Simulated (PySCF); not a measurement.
# C5H12GeS: results and run times by method

C5H12GeS (SMILES [GeH3][CH]1CCCSC1) has 19 atoms, and is taken here as neutral and with spin multiplicity 1. An NMR calculation at the PBE0/pcSseg-1 level (210 basis functions) needed 31 s in PySCF, on 1 thread of an AMD EPYC 7B13 (Zen 3).

Neighbour distances include: Ge–C 1.99 Å, C–S 1.81 to 1.82 Å, C–C 1.52 to 1.53 Å, Ge–H 1.49 to 1.50 Å. NMR calculation, computed with PySCF 2.14.0 (with in-house routines). Settings: pcSseg-1 (210 functions); density fitting. PBE0 took 31 s on 1 thread of an AMD EPYC 7B13 (Zen 3). Result: mean C shielding 152.2 ppm, mean H shielding 29.06 ppm, HOMO–LUMO gap 7.22 eV.

Another geometry was used too. Neighbour distances include: Ge–C 1.98 Å, C–S 1.81 Å, C–C 1.52 to 1.53 Å, Ge–H 1.49 Å. Single point, run with PySCF 2.14.0 (with in-house routines). Settings: def2-SVP (180 functions); density fitting; continuum solvent, cyclohexane. BHandHLYP took 10 s on 1 thread of an AMD EPYC 7B13 (Zen 3). Result: energy −2672.26026 hartree, HOMO–LUMO gap 9.31 eV, dipole 1.56 D.

Each time is the wall time of a single run on a shared host, where other jobs can slow it. Results belong to these settings; their convergence is not shown here.
